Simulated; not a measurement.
# What PBE and CCSD(T) cost for MgAlNH4

MgAlNH4 has 7 atoms, and is taken here as neutral and with spin multiplicity 1. A run at the CCSD(T)/def2-TZVPP level (161 basis functions) needed 32 s, on 2 threads of an Arm Neoverse V1. Every run below took under a minute.

Neighbour distances include: Mg–Al 2.53 Å, Al–N 1.78 Å, Mg–N 1.94 Å, Al–H 1.60 Å. No bond of normal length joins MgAlNH2 and H2, which come within 2.73 Å. Single points, run with an electronic-structure code. Settings: def2-TZVPP (161 functions). Each run used 2 threads of an Arm Neoverse V1.

| Method | Energy (hartree) | Correlation energy (hartree) | HOMO–LUMO gap (eV) | Wall time | Notes |
| --- | --- | --- | --- | --- | --- |
| PBE-D4 | −499.32525 | – | – | 1.6 s |  |
| r²SCAN-D4 | −499.56560 | – | – | 3.3 s |  |
| B3LYP-D4 | −499.70929 | – | – | 2.4 s |  |
| PBE0-D4 | −499.36291 | – | 2.84 | 2.8 s |  |
| ωB97M-V | −499.58739 | – | – | 8.0 s |  |
| CCSD(T) | −498.84884 | −0.57498 | – | 32 s | 7 frozen orbitals |

With matching settings and hardware, r²SCAN-D4 took about 2.0 times as long as PBE-D4, ωB97M-V about 4.9 times and CCSD(T) about 19 times.

The CCSD(T) run was launched with `dft run in.yaml --threads 2 --pin off --events-out ev --progress --plain --max-ram 4352MiB`.

Each time is the wall time of a single run on a host shared with other jobs, which makes it rough. The times of the program are those of a development build of December 2026. Unless noted, its times include a search for a lower state from other starts. Results belong to these settings; their convergence is not shown here.
